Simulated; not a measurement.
# What PBE and B3LYP cost for SnSiH8O

SnSiH8O has 11 atoms, and is taken here as neutral and with spin multiplicity 1. A geometry optimisation at the B3LYP/def2-SVP level (98 basis functions) finished in 14 s, on 2 threads of an AMD EPYC 9R45 (Zen 5). Every run below took under a minute.

Neighbour distances at the start: Sn–Si 2.52 Å, Sn–H 1.72 to 1.73 Å, Si–H 1.49 to 1.50 Å, O–H 0.97 to 0.98 Å. No bond of normal length joins SnSiH6 and H2O, which come within 2.08 Å. Geometry optimisation, run with an electronic-structure code. Settings: def2-SVP (98 functions); core potential. B3LYP took 14 s on 2 threads of an AMD EPYC 9R45 (Zen 5). Result: energy −583.73578 hartree, dipole 2.61 D.

Neighbour distances at the start: Sn–Si 2.52 Å, Sn–H 1.72 to 1.74 Å, Si–H 1.51 Å, O–H 0.98 to 0.99 Å. No bond of normal length joins SnSiH6 and H2O, which come within 2.07 Å. Geometry optimisation, computed with an electronic-structure code. Settings: def2-SVP (98 functions); core potential. PBE took 8.8 s on 2 threads of an Arm Neoverse V2. Result: energy −583.37871 hartree, dipole 2.20 D.

The B3LYP run was launched with `dft run input.yaml --threads 2 --pin off --max-ram 3072MiB --backend cpu --events-out ev --progress --plain --runs-dir out`.

Each time is the wall time of a single run on a host shared with other jobs, which makes it rough. The times of the program are those of a development build of December 2026. Unless noted, its times include a search for a lower state from other starts. The results hold for the settings shown, and need not be converged.
